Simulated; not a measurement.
# Timings for Sn5Se5: PBE, PBE0 and more

Sn5Se5 has 10 atoms, and is taken here as neutral and with spin multiplicity 1. A run at the PBE0-D4/def2-SVP level (290 basis functions) took 52 s, on 4 threads of an Arm Neoverse N1, building on an earlier run.

Neighbour distances: Sn–Se 2.50 to 3.17 Å. Single points, run with an electronic-structure code. Settings: def2-SVP (290 functions); no search from other starts; core potential; started from an earlier run. Hardware for each run: 4 threads of an Arm Neoverse N1.
- PBE-D4 (also forces): 22 s; energy −13076.57036 hartree, HOMO–LUMO gap 1.67 eV, dipole 2.44 D
- r²SCAN-D4: 42 s; energy −13078.70041 hartree, HOMO–LUMO gap 1.89 eV
- PBE0-D4: 52 s; energy −13076.96289 hartree, HOMO–LUMO gap 3.07 eV

No ratio to PBE-D4 is drawn for r²SCAN-D4 or PBE0-D4, since the runs differ in settings.

The PBE0-D4 run was launched with `dft run in.yaml --threads 4 --pin off --events-out ev --progress --plain --max-ram 6963MiB`.

Times are wall-clock times, each measured once on a shared host, where other jobs can slow it. The program was a development build of December 2026, and later builds may differ in speed. Results belong to these settings; their convergence is not shown here.
